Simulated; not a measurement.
The cost of calculations on CH2FO

CH2FO (SMILES [OH2+][C]F) has 5 atoms, and is taken here with a charge of +1 and with spin multiplicity 1. A run at the CCSD(T)/def2-TZVPP level (121 basis functions) finished in 13 s, on 1 thread of an Intel Xeon Platinum 8259CL (Cascade Lake). Every run below took under a minute.

Neighbour distances: C–F 1.27 Å, C–O 1.34 Å, O–H 0.99 to 1.01 Å. Single points, computed with an electronic-structure code. Each run used 1 thread of an Intel Xeon at 2.5 GHz (Skylake/Cascade Lake).

Method     Basis                    Energy (hartree)  Wall time  Notes
r²SCAN-D4  def2-SVP (52 functions)  −213.65607        2.4 s      no search from other starts
HF         STO-3G (17 functions)    −210.11289        0.47 s

No cost ratio is given, since the runs differ in settings.

Another geometry was used too. Neighbour distances: C–F 1.23 Å, C–O 1.49 Å, O–H 0.98 to 0.99 Å. Single point, computed with an electronic-structure code. Settings: def2-TZVPP (121 functions). CCSD(T) (3 frozen orbitals) took 13 s on 1 thread of an Intel Xeon Platinum 8259CL (Cascade Lake). Result: energy −213.67587 hartree, correlation energy −0.65428 hartree.

The CCSD(T)/def2-TZVPP run was launched with:
    dft run input.yaml --threads 1 --pin off --max-ram 2610MiB --events-out events.jsonl --progress --plain --runs-dir runs

Each time is the wall time of a single run on a shared host, where other jobs can slow it. The program was a development build of December 2026, and later builds may differ in speed. Unless noted, its times include a search for a lower state from other starts. Results belong to these settings; their convergence is not shown here.
